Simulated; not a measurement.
# What PBE and r²SCAN cost for Cs3Al2F9

The system is a periodic cell of composition Cs3Al2F9. A run at the r²SCAN level (28 atoms, 4×4×2 k mesh) needed 92 s, on 2 threads of an Arm Neoverse N1. Every run below took under five minutes.

Cell: 28 atoms, space group P6_3/mmc, edges of 6.253, 6.254 and 14.719 Å, angles of 90°, 90° and 120°, 17.80 Å³ per atom. Single points with forces, stress, populations and field gradients, computed with an electronic-structure code. Settings: a 4×4×2 k mesh; no spin polarisation. Each run used 2 threads of an Arm Neoverse N1.

| Method | Basis | Gap (eV) | Pressure (GPa) | Largest force (eV/Å) | Wall time |
| --- | --- | --- | --- | --- | --- |
| PBE | PAW, 550 eV | 7.09 | 1.4 | 0.006 | 71 s |
| r²SCAN | PAW, 500 eV | 7.97 | −1.5 | 0.367 | 92 s |

No ratio is drawn from the two times, since the runs differ in settings.

The r²SCAN run was launched with `dft run input.yaml --threads 2 --pin off --max-ram 5120MiB --backend cpu --events-out ev --progress --plain --runs-dir out`.

Times are wall-clock times, each measured once on a host shared with other jobs, which makes it rough. The program was a development build of December 2026, and later builds may differ in speed. Gaps are read on the k mesh, which can miss the band edges. The results hold for the settings shown, and need not be converged.
